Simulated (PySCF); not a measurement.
# The cost of calculations on C5H10O2S

C5H10O2S (SMILES CS(=O)(=O)C1CCC1) has 18 atoms, and is taken here as neutral and with spin multiplicity 1. An NMR calculation at the PBE0/pcSseg-1 level (193 basis functions) took 57 s in PySCF, on 1 thread of an Arm Neoverse V1. Every run below took under a minute.

Neighbour distances: S–O 1.44 Å, C–S 1.82 Å, C–C 1.52 to 1.54 Å, C–H 1.08 to 1.09 Å. NMR calculations with field gradients, computed with PySCF 2.14.0 (with in-house routines). Settings: pcSseg-1 (193 functions); density fitting. Each run used 1 thread of an Arm Neoverse V1.
- BHandHLYP: 36 s; mean C shielding 153.3 ppm, mean H shielding 29.47 ppm, HOMO–LUMO gap 10.90 eV
- PBE0 (also fields on a grid): 57 s; mean C shielding 153.1 ppm, mean H shielding 29.27 ppm, HOMO–LUMO gap 8.90 eV

No cost ratio is given, since the runs differ in settings.

Each time is the wall time of a single run on a shared host, where other jobs can slow it. The results hold for the settings shown, and need not be converged.
